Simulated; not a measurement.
# The cost of calculations on C2H4LiO2

C2H4LiO2 has 9 atoms, and is taken here as neutral and with spin multiplicity 2. A run at the r²SCAN-D4/def2-SVP level (85 basis functions) took 2.7 s, on 2 threads of an Arm Neoverse V1. Every run below took under ten seconds.

Neighbour distances: C–O 1.32 to 1.48 Å, Li–O 1.65 to 1.97 Å, Li–C 2.23 Å, C–H 1.07 to 1.11 Å. Single points, computed with an electronic-structure code. Settings: unrestricted. Each run used 2 threads of an Arm Neoverse V1.
- r²SCAN-D4 (def2-SVP, 85 functions; no search from other starts): 2.7 s; energy −236.25082 hartree
- HF (STO-3G, 29 functions): 0.40 s; energy −232.14895 hartree

No cost ratio is given, since the runs differ in settings.

The r²SCAN-D4/def2-SVP run was launched with `dft run input.yaml --threads 2 --pin off --max-ram 4350MiB --events-out events.jsonl --progress --plain --runs-dir runs`.

Times are wall-clock times, each measured once on a shared host, where other jobs can slow it. The times of the program are those of a development build of December 2026. Unless noted, its times include a search for a lower state from other starts. Results belong to these settings; their convergence is not shown here.
